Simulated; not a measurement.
# SiO2Br: results and run times by method

SiO2Br has 4 atoms, and is taken here with a charge of −1 and with spin multiplicity 1. A run at the CCSD(T)/def2-TZVPPD level (185 basis functions) needed 41 s, on 2 threads of an Arm Neoverse V2. Every run below took under a minute.

Neighbour distances: Si–Br 2.46 Å, Si–O 1.70 Å, O–O 1.51 Å. Single points, computed with an electronic-structure code. Settings: def2-TZVPPD (185 functions). Each run used 2 threads of an Arm Neoverse V2.

| Method | Energy (hartree) | Correlation energy (hartree) | HOMO–LUMO gap (eV) | Wall time | Notes |
| --- | --- | --- | --- | --- | --- |
| PBE-D4 | −3013.55968 | – | – | 2.6 s |  |
| r²SCAN-D4 | −3014.11914 | – | – | 5.5 s |  |
| B3LYP-D4 | −3014.28422 | – | – | 5.5 s |  |
| PBE0-D4 | −3013.65395 | – | 5.28 | 4.6 s |  |
| ωB97M-V | −3014.03854 | – | – | 14 s |  |
| CCSD(T) | −3012.08373 | −0.91606 | – | 41 s | 16 frozen orbitals |

At the same numerical settings on the same kind of machine, r²SCAN-D4 took about 2.2 times as long as PBE-D4, ωB97M-V about 5.3 times and CCSD(T) about 16 times.

The CCSD(T) run was launched with `dft run in.yaml --threads 2 --pin off --events-out ev --progress --plain --max-ram 4352MiB`.

Each time is the wall time of a single run on a shared host, where other jobs can slow it. The times of the program are those of a development build of December 2026. Unless noted, its times include a search for a lower state from other starts. Results belong to these settings; their convergence is not shown here.
